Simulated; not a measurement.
ZnBOF: results and run times by method

ZnBOF has 4 atoms, and is taken here as neutral and with spin multiplicity 1. A run at the r²SCAN-D4/def2-SVP level (73 basis functions) finished in 1.0 s, on 1 thread of an Intel Xeon 6975P-C (Granite Rapids). Every run below took under ten seconds.

Neighbour distances: Zn–B 2.20 Å, B–F 1.32 Å, B–O 1.21 Å. Single points, computed with an electronic-structure code. Each one ran with 1 thread of an Intel Xeon 6975P-C (Granite Rapids).

Method     Basis                    Energy (hartree)  HOMO–LUMO gap (eV)  Wall time  Notes
r²SCAN-D4  def2-SVP (73 functions)  −1978.85878       3.87                1.0 s      no search from other starts
HF         STO-3G (33 functions)    −1953.50066       –                   0.56 s

No ratio is drawn from the two times, since the runs differ in settings.

The r²SCAN-D4/def2-SVP run was launched with:
    dft run input.yaml --threads 1 --pin off --max-ram 2610MiB --events-out events.jsonl --progress --plain --runs-dir runs

Each time is the wall time of a single run on a shared host, where other jobs can slow it. The times of the program are those of a development build of December 2026. Unless noted, its times include a search for a lower state from other starts. The results hold for the settings shown, and need not be converged.
